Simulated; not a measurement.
# Timings for C5H5BO2: HF and r²SCAN

C5H5BO2 (SMILES Bc1ccoc(=O)c1) has 13 atoms, and is taken here as neutral and with spin multiplicity 1. A run at the r²SCAN-D4/def2-SVP level (137 basis functions) finished in 1.5 s, on 4 threads of an Arm Neoverse V2.

Neighbour distances include: C–O 1.21 to 1.38 Å, C–C 1.35 to 1.45 Å, B–C 1.56 Å, C–H 1.08 Å. Single points, computed with an electronic-structure code. Each run used 4 threads of an Arm Neoverse V2.
- r²SCAN-D4 (def2-SVP, 137 functions; no search from other starts): 1.5 s; energy −368.32072 hartree
- HF (STO-3G, 45 functions): 0.16 s; energy −361.92657 hartree

No cost ratio is given, since the runs differ in settings.

The r²SCAN-D4/def2-SVP run was launched with `dft run input.yaml --threads 4 --pin off --max-ram 7830MiB --events-out events.jsonl --progress --plain --runs-dir runs`.

Each time is the wall time of a single run on a shared host, where other jobs can slow it. The program was a development build of December 2026, and later builds may differ in speed. Unless noted, its times include a search for a lower state from other starts. Results belong to these settings; their convergence is not shown here.
